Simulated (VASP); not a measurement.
# AgCd2In4Te8: results and run times by method

The system is a supercell of composition AgCd2In4Te8 with a charge of +1 per cell. A run at the r²SCAN level (15 atoms, 4×4×4 k mesh) needed 67 min in VASP, with 1 MPI rank on an Intel Xeon.

Cell: 15 atoms, edges of 7.614, 7.614 and 8.816 Å, angles of 90°, 90° and 109.2°, 32.17 Å³ per atom. Single points with forces and stress, run with VASP 6.6.1. Settings: a 4×4×4 k mesh; no spin polarisation. Each one ran with 1 MPI rank on an Intel Xeon.
- PBEsol (plane waves to 400 eV with PAW (Ag, Cd, In_d, Te)): 21 min; largest force 16.118 eV/Å
- r²SCAN (plane waves to 440 eV with PAW (Ag, Cd, In_d, Te)): 67 min; largest force 16.530 eV/Å

No cost ratio is given, since the runs differ in settings. The forces show that the atoms are well away from equilibrium. The time of r²SCAN includes a first step with PBE, which took 19 min.

Each step of the r²SCAN run was launched with `mpirun -np 1 vasp_std > vasp.out`.

Times are wall-clock times, each measured once on a host shared with other jobs, which makes it rough. The results hold for the settings shown, and need not be converged.
